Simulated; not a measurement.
# What HF and r²SCAN cost for C4H9GaO2

C4H9GaO2 has 16 atoms, and is taken here as neutral and with spin multiplicity 1. A run at the r²SCAN-D4/def2-SVP level (161 basis functions) took 6.6 s, on 2 threads of an Intel Xeon at 2.5 GHz (Skylake/Cascade Lake). Every run below took under ten seconds.

Neighbour distances include: Ga–O 1.73 Å, Ga–C 2.09 Å, C–O 1.35 to 1.40 Å, C–C 1.32 Å. Single points, computed with an electronic-structure code. Hardware for each run: 2 threads of an Intel Xeon at 2.5 GHz (Skylake/Cascade Lake).
- r²SCAN-D4 (def2-SVP, 161 functions; no search from other starts): 6.6 s; energy −2232.43648 hartree, HOMO–LUMO gap 3.67 eV
- HF (STO-3G, 57 functions): 1.6 s; energy −2203.37007 hartree

No ratio is drawn from the two times, since the runs differ in settings.

The r²SCAN-D4/def2-SVP run was launched with `dft run input.yaml --threads 2 --pin off --max-ram 5220MiB --events-out events.jsonl --progress --plain --runs-dir runs`.

Times are wall-clock times, each measured once on a shared host, where other jobs can slow it. The times of the program are those of a development build of December 2026. Unless noted, its times include a search for a lower state from other starts. The results hold for the settings shown, and need not be converged.
